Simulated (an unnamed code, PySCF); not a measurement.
# What r²SCAN cost for C4H14Si2

C4H14Si2 (SMILES CCCC([SiH3])[SiH3]) has 20 atoms, and is taken here as neutral and with spin multiplicity 1.

Neighbour distances: Si–C 1.91 Å, C–C 1.52 to 1.53 Å, Si–H 1.46 to 1.47 Å, C–H 1.09 to 1.10 Å. Single points, run with the unnamed code. Each run used 4 threads of an Arm Neoverse V1.
- r²SCAN-D4 (def2-SVP, 162 functions; no search from other starts): 2.8 s; energy −739.37269 hartree
- HF (STO-3G, 52 functions): 0.24 s; energy −729.01697 hartree

No ratio is drawn from the two times, since the runs differ in settings.

Another geometry was used too. Neighbour distances: Si–C 1.89 Å, C–C 1.52 to 1.54 Å, Si–H 1.49 to 1.50 Å, C–H 1.10 to 1.11 Å. NMR calculation, run with PySCF 2.14.0 (with in-house routines). Settings: pcSseg-1 (186 functions); density fitting; CAM-B3LYP. Result: mean C shielding 162.2 ppm, mean H shielding 29.12 ppm, HOMO–LUMO gap 11.10 eV.

The r²SCAN-D4/def2-SVP run was launched with `dft run input.yaml --threads 4 --pin off --max-ram 7830MiB --events-out events.jsonl --progress --plain --runs-dir runs`.

Times are wall-clock times, each measured once on a shared host, where other jobs can slow it. The times of the unnamed code are those of a development build of December 2026. Unless noted, its times include a search for a lower state from other starts. Results belong to these settings; their convergence is not shown here.
